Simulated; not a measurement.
CF2SiTe at 2 levels of theory: results, times and hardware

CF2SiTe (SMILES F[Si-]1[C][Te+]1F) has 5 atoms, and is taken here as neutral and with spin multiplicity 1. A run at the r²SCAN-D4/def2-SVP level (86 basis functions) finished in 3.6 s, on 1 thread of an Arm Neoverse V2. Every run below took under ten seconds.

Neighbour distances include: Si–Te 2.60 Å, Te–F 2.03 Å, C–Te 2.21 Å, Si–F 1.60 Å. Single points, run with an electronic-structure code. Each one ran with 1 thread of an Arm Neoverse V2.

Method     Basis                    Energy (hartree)  HOMO–LUMO gap (eV)  Wall time  Notes
r²SCAN-D4  def2-SVP (86 functions)  −794.86686        1.31                3.6 s      no search from other starts; core potential
HF         STO-3G (51 functions)    −7065.93323       –                   1.0 s

No cost ratio is given, since the runs differ in settings.

The r²SCAN-D4/def2-SVP run was launched with:
    dft run input.yaml --threads 1 --pin off --max-ram 2610MiB --events-out events.jsonl --progress --plain --runs-dir runs

Times are wall-clock times, each measured once on a shared host, where other jobs can slow it. The program was a development build of December 2026, and later builds may differ in speed. Unless noted, its times include a search for a lower state from other starts. The results hold for the settings shown, and need not be converged.
